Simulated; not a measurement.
The cost of calculations on W17GaS36

The system is a supercell of composition W17GaS36 with a charge of −1 per cell. A run at the HSE06 level (54 atoms, 1×1×1 shifted k mesh) finished in 84 s, on one NVIDIA H100 GPU and 2 threads of an AMD EPYC 7R13 (Zen 3), building on an earlier run. Every run below took under five minutes.

Cell: 54 atoms, edges of 9.381, 9.381 and 12.165 Å, angles of 90°, 90° and 120°, 17.17 Å³ per atom. Single points with forces, computed with an electronic-structure code. Settings: a 1×1×1 shifted k mesh; spin-polarised; total moment held. Each run used one NVIDIA H100 GPU and 2 threads of an AMD EPYC 7R13 (Zen 3).

Method  Basis                         Gap (eV)  Largest force (eV/Å)  Net moment (μB)  Wall time  Notes
PBE     PAW (an earlier set), 550 eV  0.11      0.014                 2.00             6.7 s
r²SCAN  PAW (an earlier set), 500 eV  0.32      0.334                 2.00             13 s
HSE06   PAW (an earlier set), 420 eV  –         0.564                 –                84 s       started from an earlier run; also populations, field gradients and analysis of states

No ratio to PBE is drawn for r²SCAN or HSE06, since the runs differ in settings. At one k point in this cell, the results of HSE06 may be off.

Times are wall-clock times, each measured once on a shared host, where other jobs can slow it. Other jobs may have used the GPU too. The times of the program are those of a development build of December 2026. With spin, its times can include a search for a lower state. Gaps lie between the cell's highest filled and lowest empty level on the k mesh. The 1×1×1 mesh is coarse, and a denser one would cost more. Results belong to these settings; their convergence is not shown here.
